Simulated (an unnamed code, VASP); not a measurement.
# Timings for SrV3O7: PBEsol and r²SCAN

The system is a periodic cell of composition SrV3O7. A run at the r²SCAN+U level (22 atoms, 4×2×4 k mesh) needed 20 s in the unnamed code, on 6 threads of an Intel Xeon Platinum 8488C (Sapphire Rapids).

Cell: 22 atoms, space group Pmmn, edges of 5.244, 10.386 and 5.427 Å, angles of 90°, 13.44 Å³ per atom. Single point with forces, stress and populations, run with VASP 6.6.1. Settings: plane waves to 520 eV with PAW (O, Sr_sv, V_sv); a 5×3×5 k mesh; spin-polarised; PBEsol with 4 MPI ranks on an Intel Xeon 6975P-C (Granite Rapids). Result: gap 0.61 eV, pressure 1.0 GPa, largest force 0.337 eV/Å, net moment 6.00 μB.

A busy host probably lengthened the run of PBEsol.

Another cell: 22 atoms, space group Pmmn, edges of 5.298, 10.529 and 5.314 Å, angles of 90°, 13.47 Å³ per atom. Single point with forces and stress, computed with the unnamed code. Settings: plane waves to 500 eV with PAW (an earlier set); a 4×2×4 k mesh; no spin polarisation. r²SCAN+U (U = 1 eV on V) took 20 s on 6 threads of an Intel Xeon Platinum 8488C (Sapphire Rapids). Result: no gap, pressure −1.7 GPa, largest force 0.733 eV/Å.

The forces show that the atoms are well away from equilibrium.

The r²SCAN+U run was launched with `dft run input.yaml --threads 6 --pin off --max-ram 14336MiB --backend cpu --events-out ev --progress --plain --runs-dir out`.

Each time is the wall time of a single run on a host shared with other jobs, which makes it rough. The times of the unnamed code are those of a development build of December 2026. Gaps are read on the k mesh, which can miss the band edges. The results hold for the settings shown, and need not be converged.
